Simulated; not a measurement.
# C4H5NSeSi: results and run times by method

C4H5NSeSi (SMILES CC#C[SiH2][Se]C#N) has 12 atoms, and is taken here as neutral and with spin multiplicity 1. A run at the CCSD(T)/def2-SVP level (145 basis functions) finished in 35 s, on 4 threads of an Arm Neoverse V1. Every run below took under a minute.

Neighbour distances include: Si–Se 2.34 Å, C–Se 1.84 Å, Si–C 1.81 Å, C–N 1.18 Å. Single points, computed with an electronic-structure code. Each one ran with 4 threads of an Arm Neoverse V1.
- MP2 (def2-TZVPP, 315 functions; 19 frozen orbitals): 11 s; energy −2898.85905 hartree, correlation energy −1.20068 hartree
- CCSD(T) (def2-SVP, 145 functions; 19 frozen orbitals): 35 s; energy −2898.09854 hartree, correlation energy −1.08070 hartree

No cost ratio is given, since the runs differ in settings.

Another geometry was used too. Neighbour distances include: Si–Se 2.34 Å, C–Se 1.80 Å, Si–C 1.83 Å, C–N 1.15 Å. Single point, computed with an electronic-structure code. Settings: def2-SVP (145 functions); no search from other starts. r²SCAN-D4 took 2.2 s on 4 threads of an Arm Neoverse V1. Result: energy −2900.47859 hartree.

The CCSD(T)/def2-SVP run was launched with `dft run input.yaml --threads 4 --pin off --max-ram 7830MiB --events-out events.jsonl --progress --plain --runs-dir runs`.

Times are wall-clock times, each measured once on a shared host, where other jobs can slow it. The times of the program are those of a development build of December 2026. Unless noted, its times include a search for a lower state from other starts. Results belong to these settings; their convergence is not shown here.
